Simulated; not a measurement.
# Timings for PSO2: r²SCAN, MP2 and more

PSO2 (SMILES O=PO[S]) has 4 atoms, and is taken here as neutral and with spin multiplicity 2. A run at the MP2/def2-TZVPP level (146 basis functions) finished in 15 s, on 1 thread of an Intel Xeon 6975P-C (Granite Rapids). Every run below took under a minute.

Neighbour distances: S–O 1.67 Å, P–O 1.48 to 1.68 Å. Single points, computed with an electronic-structure code. Settings: unrestricted. Each run used 1 thread of an Intel Xeon 6975P-C (Granite Rapids).
- PBE0 (def2-TZVPD, 169 functions; also forces): 18 s; energy −889.63270 hartree, dipole 1.55 D
- MP2 (def2-TZVPP, 146 functions; 12 frozen orbitals): 15 s; energy −888.82070 hartree, correlation energy −0.75204 hartree
- CCSD(T) (def2-SVP, 64 functions; 12 frozen orbitals): 6.3 s; energy −888.22479 hartree, correlation energy −0.62709 hartree

No ratio to PBE0/def2-TZVPD is drawn for MP2/def2-TZVPP or CCSD(T)/def2-SVP, since the runs differ in settings.

Another geometry was used too. Neighbour distances: S–O 1.62 Å, P–O 1.44 to 1.67 Å. Single point, run with an electronic-structure code. Settings: def2-SVP (64 functions); unrestricted; no search from other starts. r²SCAN-D4 took 2.4 s on 1 thread of an Intel Xeon 6975P-C (Granite Rapids). Result: energy −889.46734 hartree.

The MP2/def2-TZVPP run was launched with `dft run input.yaml --threads 1 --pin off --max-ram 2610MiB --events-out events.jsonl --progress --plain --runs-dir runs`.

Times are wall-clock times, each measured once on a host shared with other jobs, which makes it rough. The times of the program are those of a development build of December 2026. Unless noted, its times include a search for a lower state from other starts. The results hold for the settings shown, and need not be converged.
